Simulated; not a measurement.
La16O23F at 3 levels of theory: results, times and hardware

The system is a supercell of composition La16O23F with a charge of +1 per cell. A run at the HSE06 level (40 atoms, 1×1×1 shifted k mesh) needed 2.2 min, on 8 threads of an Arm Neoverse V1, building on an earlier run. Every run below took under five minutes.

Cell: 40 atoms, edges of 7.881, 7.881 and 12.376 Å, angles of 90°, 90° and 120°, 16.64 Å³ per atom. Single points with forces, computed with an electronic-structure code. Settings: a 1×1×1 shifted k mesh; no spin polarisation. Hardware for each run: 8 threads of an Arm Neoverse V1.

Method  Basis                         Gap (eV)  Largest force (eV/Å)  Wall time  Notes
PBE     PAW (an earlier set), 550 eV  4.01      0.027                 16 s
r²SCAN  PAW (an earlier set), 500 eV  4.39      0.053                 20 s
HSE06   PAW (an earlier set), 420 eV  5.48      0.212                 2.2 min    started from an earlier run; also populations and analysis of states

No ratio to PBE is drawn for r²SCAN or HSE06, since the runs differ in settings.

The HSE06 run was launched with:
    dft run input.yaml --threads 8 --pin off --max-ram 18841MiB --backend cpu --events-out ev --progress --plain --runs-dir out

Each time is the wall time of a single run on a host shared with other jobs, which makes it rough. The program was a development build of December 2026, and later builds may differ in speed. Gaps lie between the cell's highest filled and lowest empty level on the k mesh. The 1×1×1 mesh is coarse, and a denser one would cost more. The results hold for the settings shown, and need not be converged.
